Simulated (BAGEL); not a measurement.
# C2H4B2S at 3 levels of theory: results, times and hardware

C2H4B2S (SMILES BSBC#C) has 9 atoms, and is taken here as neutral and with spin multiplicity 1. A run at the B3LYP/6-31G* level (82 basis functions) needed 9.0 s in BAGEL, on 1 thread of an Arm Neoverse V2. Every run below took under ten seconds.

Neighbour distances include: B–S 1.77 to 1.80 Å, C–C 1.21 Å, B–C 1.50 Å, C–H 1.05 Å. Single points, run with BAGEL 1.2.2. Settings: 6-31G* (82 functions); density fitting with qzvpp-jkfit. Hardware for each run: 1 thread of an Arm Neoverse V2.
- HF: 1.4 s; energy −524.91852 hartree, HOMO–LUMO gap 12.14 eV, dipole 1.15 D
- B3LYP: 9.0 s; energy −526.47372 hartree, HOMO–LUMO gap 5.30 eV, dipole 1.23 D
- PBE0: 9.0 s; energy −526.13333 hartree, HOMO–LUMO gap 5.69 eV, dipole 1.22 D

No ratio to HF is drawn for B3LYP or PBE0, because of a very short run.

The B3LYP run was launched with `BAGEL_NUM_THREADS=1 BAGEL calc.json > calc.out`.

Times are wall-clock times, each measured once on a shared host, where other jobs can slow it. The results hold for the settings shown, and need not be converged.
